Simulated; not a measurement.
# Timings for SnSiH6S: revPBE0 and B2PLYP

SnSiH6S has 9 atoms, and is taken here with a charge of +1 and with spin multiplicity 2. A run at the B2PLYP/ANO-RCC-VTZP level (220 basis functions) needed 2.7 min, on 2 threads of an AMD EPYC. Every run below took under five minutes.

Neighbour distances include: Sn–S 2.41 Å, Sn–Si 2.56 Å, Sn–H 1.71 Å, S–H 1.34 Å. Single points with forces, run with an electronic-structure code. Settings: unrestricted. Each run used 2 threads of an AMD EPYC.

| Method | Basis | Energy (hartree) | Wall time | Notes |
| --- | --- | --- | --- | --- |
| revPBE0 | def2-mTZVP (98 functions) | −906.69586 | 12 s | scalar-relativistic; core potential |
| B2PLYP | ANO-RCC-VTZP (220 functions) | −6868.38069 | 2.7 min | 28 frozen orbitals |

No cost ratio is given, since the runs differ in settings.

The B2PLYP/ANO-RCC-VTZP run was launched with `dft run in.yaml --threads 2 --pin off --events-out ev --progress --plain --max-ram 4352MiB`.

Times are wall-clock times, each measured once on a host shared with other jobs, which makes it rough. The program was a development build of December 2026, and later builds may differ in speed. Unless noted, its times include a search for a lower state from other starts. The results hold for the settings shown, and need not be converged.
